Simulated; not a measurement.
# How long does r²SCAN take for SnPNH3?

SnPNH3 has 6 atoms, and is taken here as neutral and with spin multiplicity 2. A run at the r²SCAN-D4/def2-SVP level (73 basis functions) finished in 5.1 s, on 1 thread of an Arm Neoverse V2. Every run below took under ten seconds.

Neighbour distances: Sn–P 2.43 Å, Sn–N 2.07 Å, P–N 1.71 Å, N–H 1.00 Å. No bond of normal length joins SnPNH, H and H, which come within 0.81 Å. Single points, run with an electronic-structure code. Settings: unrestricted. Each one ran with 1 thread of an Arm Neoverse V2.

| Method | Basis | Energy (hartree) | Wall time | Notes |
| --- | --- | --- | --- | --- |
| r²SCAN-D4 | def2-SVP (73 functions) | −612.01542 | 5.1 s | no search from other starts; core potential |
| HF | STO-3G (44 functions) | −6355.58272 | 2.2 s |  |

No ratio is drawn from the two times, since the runs differ in settings. ⟨S²⟩ of the unrestricted determinant reaches 0.90, against 0.75 for a pure spin state.

The r²SCAN-D4/def2-SVP run was launched with `dft run input.yaml --threads 1 --pin off --max-ram 2610MiB --events-out events.jsonl --progress --plain --runs-dir runs`.

Times are wall-clock times, each measured once on a shared host, where other jobs can slow it. The program was a development build of December 2026, and later builds may differ in speed. Unless noted, its times include a search for a lower state from other starts. Results belong to these settings; their convergence is not shown here.
